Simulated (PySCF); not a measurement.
# C7H12BN: results and run times by method

C7H12BN (SMILES [BH3-][n+]1ccc(CC)cc1) has 21 atoms, and is taken here as neutral and with spin multiplicity 1. An NMR calculation at the PBE0/pcSseg-1 level (213 basis functions) finished in 41 s in PySCF, on 1 thread of an Arm Neoverse V1. Every run below took under a minute.

Neighbour distances include: C–N 1.34 Å, B–N 1.60 Å, C–C 1.39 to 1.53 Å, C–H 1.09 to 1.10 Å. NMR calculations, computed with PySCF 2.14.0 (with in-house routines). Settings: pcSseg-1 (213 functions); density fitting. Each one ran with 1 thread of an Arm Neoverse V1.

| Method | Mean C shielding (ppm) | Mean H shielding (ppm) | HOMO–LUMO gap (eV) | Wall time | Notes |
| --- | --- | --- | --- | --- | --- |
| CAM-B3LYP | 67.8 | 27.20 | 7.72 | 53 s |  |
| PBE0 | 72.7 | 27.11 | 5.31 | 41 s | also field gradients |

No ratio is drawn from the two times, since the runs differ in settings.

Times are wall-clock times, each measured once on a host shared with other jobs, which makes it rough. Results belong to these settings; their convergence is not shown here.
